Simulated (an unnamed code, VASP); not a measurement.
# Timings for NaInH4: PBEsol and r²SCAN

The system is a crystal of composition NaInH4. A relaxation of cell and atoms at the r²SCAN+rVV10 level (6 atoms, 6×6×8 k mesh) finished in 27 s in the unnamed code, on 2 threads of an AMD EPYC 7R13 (Zen 3).

Starting cell: 6 atoms, space group Cmmm, edges of 4.881, 4.881 and 3.243 Å, angles of 90°, 90° and 92.9°, 12.86 Å³ per atom. Relaxation of cell and atoms, run with the unnamed code. Further output: fields on a grid. Settings: plane waves to 500 eV with PAW; a 6×6×8 k mesh; no spin polarisation. r²SCAN+rVV10 took 27 s on 2 threads of an AMD EPYC 7R13 (Zen 3). Result: relaxed volume 12.71 Å³/atom, gap 1.64 eV.

The cell is the same as at the start above. Single point with forces, stress and fields on a grid, run with VASP 6.6.1. Settings: plane waves to 500 eV with PAW (H, In_d, Na_pv); a 4×4×6 k mesh; no spin polarisation; PBEsol. Result: gap 1.40 eV, pressure −0.1 GPa, largest force 0.005 eV/Å.

The r²SCAN+rVV10 run was launched with `dft run input.yaml --threads 2 --pin off --max-ram 20275MiB --backend cpu --events-out ev --progress --plain --runs-dir out`.

Times are wall-clock times, each measured once on a shared host, where other jobs can slow it. The unnamed code was a development build of December 2026, and later builds may differ in speed. Gaps are read on the k mesh, which can miss the band edges. Results belong to these settings; their convergence is not shown here.
